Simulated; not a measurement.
# HfN2H6OCl2 at 2 levels of theory: results, times and hardware

HfN2H6OCl2 has 12 atoms, and is taken here as neutral and with spin multiplicity 1. A geometry optimisation at the PBE0-D4/def2-SVP level (140 basis functions) finished in 83 s, on 4 threads of an Arm Neoverse V2. Every run below took under five minutes.

Neighbour distances at the start include: Hf–Cl 2.36 to 2.49 Å, Hf–O 1.91 Å, Hf–N 2.01 Å, O–H 0.96 Å. No bond of normal length joins HfNH3OCl2 and NH3, which come within 2.57 Å. Geometry optimisation, computed with an electronic-structure code. Settings: def2-SVP (140 functions); core potential. PBE0-D4 took 83 s on 4 threads of an Arm Neoverse V2. Result: energy −1156.11584 hartree, dipole 6.53 D.

Neighbour distances at the start include: Hf–Cl 2.36 to 2.48 Å, Hf–O 1.88 Å, Hf–N 2.00 Å, O–H 0.97 Å. No bond of normal length joins HfNH3OCl2 and NH3, which come within 2.51 Å. Geometry optimisation, computed with an electronic-structure code. Settings: def2-SVP (140 functions); core potential. LDA took 11 s on 4 threads of an Intel Xeon 6975P-C (Granite Rapids). Result: energy −1152.07604 hartree, dipole 3.81 D.

The PBE0-D4 run was launched with `dft run input.yaml --threads 4 --pin off --max-ram 5120MiB --backend cpu --events-out ev --progress --plain --runs-dir out`.

Each time is the wall time of a single run on a host shared with other jobs, which makes it rough. The times of the program are those of a development build of December 2026. Unless noted, its times include a search for a lower state from other starts. Results belong to these settings; their convergence is not shown here.
